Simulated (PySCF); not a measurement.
# The cost of calculations on C2H3O

C2H3O has 6 atoms, and is taken here with a charge of +1 and with spin multiplicity 3, which need not be its ground state. A run at the PBE0-D3(BJ)/def2-TZVP level (111 basis functions) finished in 2.5 s in PySCF, on 1 thread of an Arm Neoverse V1. Every run below took under ten seconds.

Neighbour distances: C–O 1.21 to 1.52 Å, C–H 1.10 Å. Single points, computed with PySCF 2.14.0 (with in-house routines). Settings: def2-TZVP (111 functions); unrestricted; density fitting. Hardware for each run: 1 thread of an Arm Neoverse V1.

| Method | Energy (hartree) | Wall time |
| --- | --- | --- |
| PBE0-D3(BJ) | −152.55649 | 2.5 s |
| ωB97X-D3(BJ) | −152.76967 | 3.4 s |

No ratio is drawn from the two times, because of a very short run.

Each time is the wall time of a single run on a shared host, where other jobs can slow it. The results hold for the settings shown, and need not be converged.
